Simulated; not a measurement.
# C5H5FO2: results and run times by method

C5H5FO2 (SMILES COc1cocc1F) has 13 atoms, and is taken here as neutral and with spin multiplicity 1. A run at the CCSD(T)/def2-SVP level (137 basis functions) finished in 57 s, on 2 threads of an Arm Neoverse V2. Every run below took under a minute.

Neighbour distances: C–F 1.32 Å, C–O 1.34 to 1.40 Å, C–C 1.36 to 1.43 Å, C–H 1.09 to 1.11 Å. Single points, run with an electronic-structure code. Hardware for each run: 2 threads of an Arm Neoverse V2.

| Method | Basis | Energy (hartree) | Correlation energy (hartree) | Wall time | Notes |
| --- | --- | --- | --- | --- | --- |
| MP2 | def2-TZVPP (318 functions) | −443.02639 | −1.50536 | 15 s | 8 frozen orbitals |
| CCSD(T) | def2-SVP (137 functions) | −442.28064 | −1.28083 | 57 s | 8 frozen orbitals |

No ratio is drawn from the two times, since the runs differ in settings.

Another geometry was used too. Neighbour distances: C–F 1.34 Å, C–O 1.34 to 1.41 Å, C–C 1.36 to 1.43 Å, C–H 1.07 to 1.09 Å. Single point, computed with an electronic-structure code. Settings: def2-SVP (137 functions); no search from other starts. r²SCAN-D4 took 3.3 s on 2 threads of an Arm Neoverse V2. Result: energy −443.20612 hartree, HOMO–LUMO gap 5.20 eV.

The CCSD(T)/def2-SVP run was launched with `dft run input.yaml --threads 2 --pin off --max-ram 5220MiB --events-out events.jsonl --progress --plain --runs-dir runs`.

Times are wall-clock times, each measured once on a host shared with other jobs, which makes it rough. The program was a development build of December 2026, and later builds may differ in speed. Unless noted, its times include a search for a lower state from other starts. The results hold for the settings shown, and need not be converged.
